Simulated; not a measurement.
# Timings for C2H4Al2F: HF and r²SCAN

C2H4Al2F has 9 atoms, and is taken here as neutral and with spin multiplicity 2. A run at the r²SCAN-D4/def2-SVP level (98 basis functions) needed 3.6 s, on 2 threads of an Arm Neoverse V1. Every run below took under ten seconds.

Neighbour distances include: Al–Al 2.57 Å, Al–F 1.80 to 1.88 Å, Al–C 1.95 Å, C–C 1.21 Å. Single points, computed with an electronic-structure code. Settings: unrestricted. Each one ran with 2 threads of an Arm Neoverse V1.
- r²SCAN-D4 (def2-SVP, 98 functions; no search from other starts): 3.6 s; energy −662.85166 hartree
- HF (STO-3G, 37 functions): 0.52 s; energy −653.12146 hartree

No cost ratio is given, since the runs differ in settings. ⟨S²⟩ of the unrestricted determinant reaches 0.93, against 0.75 for a pure spin state.

The r²SCAN-D4/def2-SVP run was launched with `dft run input.yaml --threads 2 --pin off --max-ram 4350MiB --events-out events.jsonl --progress --plain --runs-dir runs`.

Each time is the wall time of a single run on a shared host, where other jobs can slow it. The program was a development build of December 2026, and later builds may differ in speed. Unless noted, its times include a search for a lower state from other starts. The results hold for the settings shown, and need not be converged.
